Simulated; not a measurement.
# The cost of calculations on C2H7FSi2

C2H7FSi2 has 12 atoms, and is taken here with a charge of +1 and with spin multiplicity 2. A run at the ωB97X/def2-TZVP level (209 basis functions) needed 18 s, on 4 threads of an Arm Neoverse V1. Every run below took under five minutes.

Neighbour distances include: Si–F 1.60 Å, Si–C 1.85 to 1.87 Å, C–C 1.34 Å, Si–H 1.48 to 1.49 Å. Single point with forces, computed with an electronic-structure code. Settings: aug-pcseg-2 (399 functions); unrestricted. B97M-V took 2.7 min on 4 threads of an Arm Neoverse V1. Result: energy −758.82013 hartree.

Another geometry was used too. Neighbour distances include: Si–F 1.55 Å, Si–C 1.66 to 2.06 Å, C–C 1.36 Å, Si–H 1.32 to 1.77 Å. The geometry need not be a minimum. Single point with forces, run with an electronic-structure code. Settings: def2-TZVP (209 functions); restricted open-shell. ωB97X took 18 s on 4 threads of an Arm Neoverse V1. Result: energy −758.85985 hartree.

The ωB97X/def2-TZVP run was launched with `dft run in.yaml --threads 4 --pin off --events-out ev --progress --plain --max-ram 10444MiB`.

Times are wall-clock times, each measured once on a host shared with other jobs, which makes it rough. The times of the program are those of a development build of December 2026. Unless noted, its times include a search for a lower state from other starts. Results belong to these settings; their convergence is not shown here.
